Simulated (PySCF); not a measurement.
# How long does PBE0 take for C7H8O2?

C7H8O2 (SMILES C=C1CCC1=COC=O) has 17 atoms, and is taken here as neutral and with spin multiplicity 1. An NMR calculation at the PBE0/pcSseg-1 level (193 basis functions) took 55 s in PySCF, on 1 thread of an Arm Neoverse N1.

Neighbour distances: C–O 1.20 to 1.38 Å, C–C 1.32 to 1.54 Å, C–H 1.08 to 1.10 Å. NMR calculations, run with PySCF 2.14.0 (with in-house routines). Settings: density fitting. Each one ran with 1 thread of an Arm Neoverse N1.
- KT2 (pcSseg-0, 97 functions; also fields on a grid): 38 s; mean C shielding 90.3 ppm, mean H shielding 28.23 ppm, HOMO–LUMO gap 3.44 eV
- PBE0 (pcSseg-1, 193 functions; also field gradients): 55 s; mean C shielding 80.3 ppm, mean H shielding 26.91 ppm, HOMO–LUMO gap 5.20 eV

No ratio is drawn from the two times, since the runs differ in settings.

Times are wall-clock times, each measured once on a host shared with other jobs, which makes it rough. The results hold for the settings shown, and need not be converged.
